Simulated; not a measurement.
Timings for CH6GeN2O: PBE, CCSD(T) and more

CH6GeN2O has 11 atoms, and is taken here as neutral and with spin multiplicity 1. A run at the CCSD(T)/def2-TZVPP level (256 basis functions) took 5.4 min, on 4 threads of an Arm Neoverse V1.

Neighbour distances include: Ge–O 1.84 Å, Ge–N 2.11 Å, C–N 1.28 to 1.34 Å, Ge–H 1.60 Å. Single points, computed with an electronic-structure code. Hardware for each run: 4 threads of an Arm Neoverse V1.

Method     Basis                       Energy (hartree)  Correlation energy (hartree)  HOMO–LUMO gap (eV)  Dipole (D)  Wall time  Notes
PBE-D4     def2-TZVPP (256 functions)  −2302.99158       –                             2.57                8.10        2.9 s      also forces
r²SCAN-D4  def2-TZVPP (256 functions)  −2303.42927       –                             2.98                8.31        6.0 s      also forces
PBE0-D4    def2-TZVPP (256 functions)  −2303.04618       –                             4.64                –           3.6 s
ωB97M-V    def2-TZVPP (256 functions)  −2303.35922       –                             8.65                8.32        14 s       also forces
ωB97X-V    def2-TZVPP (256 functions)  −2303.29063       –                             9.17                –           9.0 s
B2PLYP     def2-TZVPP (256 functions)  −2303.02086       –                             –                   –           7.5 s      13 frozen orbitals
MP2        def2-QZVPP (497 functions)  −2302.04246       −1.39281                      –                   –           32 s       13 frozen orbitals
CCSD(T)    def2-TZVPP (256 functions)  −2301.73149       −1.13513                      –                   –           5.4 min    13 frozen orbitals

At the same numerical settings on the same kind of machine, r²SCAN-D4/def2-TZVPP took about 2.1 times as long as PBE-D4/def2-TZVPP, and ωB97M-V/def2-TZVPP about 4.8 times. No ratio to PBE-D4/def2-TZVPP is drawn for the other higher levels, since the runs differ in settings.

The CCSD(T)/def2-TZVPP run was launched with:
    dft run in.yaml --threads 4 --pin off --events-out ev --progress --plain --max-ram 10444MiB

Each time is the wall time of a single run on a shared host, where other jobs can slow it. The program was a development build of December 2026, and later builds may differ in speed. Unless noted, its times include a search for a lower state from other starts. Results belong to these settings; their convergence is not shown here.
